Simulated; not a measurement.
# GaGeO2F: results and run times by method

GaGeO2F has 5 atoms, and is taken here as neutral and with spin multiplicity 1. A run at the r²SCAN-D4/def2-SVP level (106 basis functions) finished in 8.1 s, on 1 thread of an AMD EPYC (Zen 3). Every run below took under a minute.

Neighbour distances: Ga–F 1.84 Å, Ge–O 1.74 Å, O–O 1.47 Å. No bond of normal length joins GaF and GeO2, which come within 2.75 Å. Single points, run with an electronic-structure code. Hardware for each run: 1 thread of an AMD EPYC (Zen 3).
- r²SCAN-D4 (def2-SVP, 106 functions; no search from other starts): 8.1 s; energy −4251.26001 hartree, HOMO–LUMO gap 2.04 eV
- HF (STO-3G, 51 functions): 11 s; energy −4198.22176 hartree

No cost ratio is given, since the runs differ in settings.

The r²SCAN-D4/def2-SVP run was launched with `dft run input.yaml --threads 1 --pin off --max-ram 2610MiB --events-out events.jsonl --progress --plain --runs-dir runs`.

Times are wall-clock times, each measured once on a shared host, where other jobs can slow it. The times of the program are those of a development build of December 2026. Unless noted, its times include a search for a lower state from other starts. Results belong to these settings; their convergence is not shown here.
